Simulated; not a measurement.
# C2H6BO2 at 2 levels of theory: results, times and hardware

C2H6BO2 has 11 atoms, and is taken here with a charge of +1 and with spin multiplicity 1. A run at the PBE-QIDH/6-31G* level (82 basis functions) needed 1.0 s, on 4 threads of an Arm Neoverse V2. Every run below took under ten seconds.

Neighbour distances: C–O 1.41 Å, B–O 1.34 Å, C–H 1.09 Å. Single points, run with an electronic-structure code. Hardware for each run: 4 threads of an Arm Neoverse V2.

| Method | Basis | Energy (hartree) | Wall time | Notes |
| --- | --- | --- | --- | --- |
| RPBE | def2-mTZVP (123 functions) | −254.92116 | 0.80 s |  |
| PBE-QIDH | 6-31G* (82 functions) | −254.42041 | 1.0 s | 5 frozen orbitals |

No ratio is drawn from the two times, since the runs differ in settings.

The PBE-QIDH/6-31G* run was launched with `dft run in.yaml --threads 4 --pin off --events-out ev --progress --plain --max-ram 10444MiB`.

Times are wall-clock times, each measured once on a shared host, where other jobs can slow it. The program was a development build of December 2026, and later builds may differ in speed. Unless noted, its times include a search for a lower state from other starts. Results belong to these settings; their convergence is not shown here.
